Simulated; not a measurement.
# How long does CCSD(T) take for BSiH3F?

BSiH3F (SMILES FB[SiH2]) has 6 atoms, and is taken here as neutral and with spin multiplicity 2. A run at the CCSD(T)/def2-TZVPP level (146 basis functions) needed 44 s, on 2 threads of an Arm Neoverse V2.

Neighbour distances: B–Si 1.96 Å, B–F 1.33 Å, Si–H 1.48 Å, B–H 1.20 Å. Single points, computed with an electronic-structure code. Settings: def2-TZVPP (146 functions); unrestricted. Hardware for each run: 2 threads of an Arm Neoverse V2.

| Method | Energy (hartree) | Correlation energy (hartree) | Wall time | Notes |
| --- | --- | --- | --- | --- |
| PBE-D4 | −415.74672 | – | 1.8 s |  |
| r²SCAN-D4 | −415.95055 | – | 4.4 s |  |
| B3LYP-D4 | −416.07063 | – | 2.3 s |  |
| PBE0-D4 | −415.78146 | – | 2.3 s |  |
| ωB97M-V | −415.96527 | – | 8.5 s |  |
| CCSD(T) | −415.36405 | −0.50142 | 44 s | 7 frozen orbitals |

No ratio to PBE-D4 is drawn for the higher levels, because of different settings or searches for a lower state.

The CCSD(T) run was launched with `dft run in.yaml --threads 2 --pin off --events-out ev --progress --plain --max-ram 4352MiB`.

Each time is the wall time of a single run on a shared host, where other jobs can slow it. The times of the program are those of a development build of December 2026. Unless noted, its times include a search for a lower state from other starts. Results belong to these settings; their convergence is not shown here.
